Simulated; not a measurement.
# What LDA and CCSD(T) cost for CH7InO4

CH7InO4 (SMILES C[OH+][In-]([OH])([OH])[OH]) has 13 atoms, and is taken here as neutral and with spin multiplicity 1. A run at the CCSD(T)/def2-SVP level (131 basis functions) needed 30 s, on 4 threads of an Arm Neoverse V1. Every run below took under a minute.

Neighbour distances: In–O 1.98 to 2.30 Å, C–O 1.43 Å, O–H 0.96 to 0.97 Å, C–H 1.09 Å. Single points, run with an electronic-structure code. Settings: core potential. Each one ran with 4 threads of an Arm Neoverse V1.

| Method | Basis | Energy (hartree) | Correlation energy (hartree) | HOMO–LUMO gap (eV) | Dipole (D) | Wall time | Notes |
| --- | --- | --- | --- | --- | --- | --- | --- |
| LDA | def2-TZVPP (303 functions) | −530.70160 | – | 4.25 | – | 2.0 s |  |
| revPBE-D4 | def2-TZVPP (303 functions) | −533.52281 | – | 4.38 | – | 3.2 s |  |
| B97M-V | def2-TZVPP (303 functions) | −533.47027 | – | 4.88 | – | 16 s |  |
| r²SCAN-D4 | def2-TZVPP (303 functions) | −533.46721 | – | 4.99 | 2.46 | 7.0 s | also forces |
| CAM-B3LYP-D4 | def2-TZVPP (303 functions) | −533.43676 | – | 9.37 | – | 6.0 s |  |
| HSE06-D4 | def2-TZVPP (303 functions) | −533.17888 | – | 6.18 | – | 5.5 s |  |
| PBE0-D4 | def2-TZVPP (303 functions) | −533.19673 | – | 6.96 | – | 5.0 s |  |
| PBE-QIDH | def2-TZVPP (303 functions) | −532.94700 | – | – | – | 11 s | 9 frozen orbitals |
| MP2 | def2-TZVPP (303 functions) | −532.26728 | −1.45491 | – | – | 7.0 s | 9 frozen orbitals |
| RPA@PBE | def2-TZVPP (303 functions) | −532.92477 | −2.20288 | – | – | 13 s | 9 frozen orbitals |
| CCSD(T) | def2-SVP (131 functions) | −531.43670 | −1.06730 | – | – | 30 s | 9 frozen orbitals |

At the same numerical settings on the same kind of machine, PBE-QIDH/def2-TZVPP took about 5.6 times as long as LDA/def2-TZVPP, MP2/def2-TZVPP about 3.6 times and RPA@PBE/def2-TZVPP about 6.4 times. No ratio to LDA/def2-TZVPP is drawn for r²SCAN-D4/def2-TZVPP or CCSD(T)/def2-SVP, since the runs differ in settings.

The CCSD(T)/def2-SVP run was launched with `dft run in.yaml --threads 4 --pin off --events-out ev --progress --plain --max-ram 11315MiB`.

Each time is the wall time of a single run on a shared host, where other jobs can slow it. The times of the program are those of a development build of December 2026. Unless noted, its times include a search for a lower state from other starts. Results belong to these settings; their convergence is not shown here.
